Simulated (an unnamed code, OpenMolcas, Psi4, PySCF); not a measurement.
# CHFO: results and run times by method

CHFO (SMILES O=CF) has 4 atoms, and is taken here as neutral and with spin multiplicity 3, which need not be its ground state.

Neighbour distances: C–F 1.34 Å, C–O 1.17 Å, C–H 1.10 Å. Single points, computed with the unnamed code. Settings: STO-3G (16 functions); unrestricted. Each run used 1 thread of an Arm Neoverse V1.

| Method | Energy (hartree) | Correlation energy (hartree) | Wall time | Notes |
| --- | --- | --- | --- | --- |
| PBE | −210.35677 | – | 1.8 s |  |
| revPBE | −210.52951 | – | 1.8 s |  |
| r²SCAN | −210.51734 | – | 3.9 s |  |
| HF | −209.69520 | – | 0.12 s |  |
| B3LYP | −210.56763 | – | 1.9 s |  |
| HSE06 | −210.38947 | – | 2.3 s |  |
| ωB97M-V | −210.58345 | – | 21 s |  |
| B2PLYP | −210.31535 | – | 1.9 s | 3 frozen orbitals |
| MP2 | −209.76336 | −0.06817 | 0.12 s | 3 frozen orbitals |
| RPA@PBE | −209.85483 | −0.19361 | 3.3 s | 3 frozen orbitals |
| CCSD(T) | −209.79096 | −0.09576 | 0.30 s | 3 frozen orbitals |
| CCSDT | −209.79165 | −0.09645 | 1.0 s | 3 frozen orbitals |
| CCSDT(Q) | −209.79170 | −0.09651 | 1.5 s | 3 frozen orbitals |
| CCSDTQ | −209.79170 | −0.09650 | 94 s | 3 frozen orbitals |
| full CI | −209.79167 | – | 2.3 s | 3 frozen orbitals |

No ratio to PBE is drawn for the higher levels, because of different settings or searches for a lower state. CCSDTQ lies 0.74 millihartree below CCSD(T).

Neighbour distances: C–F 1.34 Å, C–O 1.17 Å, C–H 1.10 Å. Single points, run with Psi4 1.11. Settings: def2-TZVPP (107 functions); unrestricted.

| Method | Energy (hartree) | Correlation energy (hartree) | Dipole (D) | Hardware | Notes |
| --- | --- | --- | --- | --- | --- |
| BLYP | −213.64079 | – | 1.16 | 1 thread, Intel Xeon 6975P-C (Granite Rapids) | also forces |
| M06-L | −213.63052 | – | 1.09 | 1 thread, Intel Xeon 6975P-C (Granite Rapids) | also forces |
| HF | −212.68186 | – | 1.32 | 1 thread, Intel Xeon at 2.7 GHz |  |
| B3LYP | −213.66875 | – | 1.18 | 1 thread, Intel Xeon 6975P-C (Granite Rapids) | also forces |
| DSD-PBEP86 | −213.34975 | – | – | 1 thread, Intel Xeon 6975P-C (Granite Rapids) | 3 frozen orbitals; density fitting for correlation |
| MP2 | −213.25224 | −0.57038 | – | 1 thread, Intel Xeon at 2.7 GHz | 3 frozen orbitals |
| MP3 | −213.26803 | −0.58617 | – | 1 thread, Intel Xeon 6975P-C (Granite Rapids) | 3 frozen orbitals |
| CCSD | −213.27562 | −0.59376 | – | 1 thread, Intel Xeon 6975P-C (Granite Rapids) | 3 frozen orbitals |

MP2 gives 96 % of the correlation energy of CCSD.

Neighbour distances: C–F 1.34 Å, C–O 1.17 Å, C–H 1.10 Å. Single points, computed with PySCF 2.14.0. Settings: def2-TZVPP (107 functions); unrestricted. Hardware for each run: 1 thread of an Arm Neoverse V1.

| Method | Energy (hartree) | Dipole (D) | Notes |
| --- | --- | --- | --- |
| PBE | −213.44762 | 1.16 |  |
| r²SCAN | −213.57044 | 1.18 |  |
| B3LYP | −213.66758 | 1.20 |  |
| B2PLYP | −213.52635 | – | 3 frozen orbitals |

The geometry is the same as just above. Single points, run with OpenMolcas 26.06. Hardware for each run: 1 thread of an Arm Neoverse V1.

| Method | Basis | Energy (hartree) | Dipole (D) | Notes |
| --- | --- | --- | --- | --- |
| PBE | STO-3G (16 functions) | −210.35677 | 0.70 | unrestricted |
| r²SCAN | STO-3G (16 functions) | −210.51734 | 0.71 | unrestricted |
| HF | STO-3G (16 functions) | −209.69520 | 0.89 | unrestricted |
| PBE0 | STO-3G (16 functions) | −210.39770 | 0.71 | unrestricted |
| CCSD(T) | ANO-RCC-VDZP (47 functions) | −213.24129 | – | 4 frozen orbitals; restricted open-shell; DKH2 |

The CCSD(T)/ANO-RCC-VDZP run was launched with `pymolcas job.input > job.log`.

Each time is the wall time of a single run on a shared host, where other jobs can slow it. The times of the unnamed code are those of a development build of December 2026. Unless noted, its times include a search for a lower state from other starts. The results hold for the settings shown, and need not be converged.
